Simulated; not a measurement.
# CH5BOSi at 6 levels of theory: results, times and hardware

CH5BOSi has 9 atoms, and is taken here as neutral and with spin multiplicity 1. A run at the CCSD(T)/def2-TZVPP level (205 basis functions) needed 66 s, on 2 threads of an Arm Neoverse V2. Every run below took under five minutes.

Neighbour distances include: Si–C 1.67 Å, B–O 1.62 Å, B–C 1.40 Å, Si–H 1.48 Å. Single points, run with an electronic-structure code. Settings: def2-TZVPP (205 functions). Each run used 2 threads of an Arm Neoverse V2.

| Method | Energy (hartree) | Correlation energy (hartree) | HOMO–LUMO gap (eV) | Wall time | Notes |
| --- | --- | --- | --- | --- | --- |
| PBE-D4 | −430.32324 | – | – | 2.1 s |  |
| r²SCAN-D4 | −430.53860 | – | – | 4.3 s |  |
| B3LYP-D4 | −430.68540 | – | – | 2.8 s |  |
| PBE0-D4 | −430.35622 | – | 4.81 | 3.0 s |  |
| ωB97M-V | −430.56126 | – | – | 9.0 s |  |
| CCSD(T) | −429.91042 | −0.69969 | – | 66 s | 8 frozen orbitals |

At the same numerical settings on the same kind of machine, r²SCAN-D4 took about 2.1 times as long as PBE-D4, ωB97M-V about 4.4 times and CCSD(T) about 32 times.

The CCSD(T) run was launched with `dft run in.yaml --threads 2 --pin off --events-out ev --progress --plain --max-ram 4352MiB`.

Each time is the wall time of a single run on a shared host, where other jobs can slow it. The times of the program are those of a development build of December 2026. Unless noted, its times include a search for a lower state from other starts. Results belong to these settings; their convergence is not shown here.
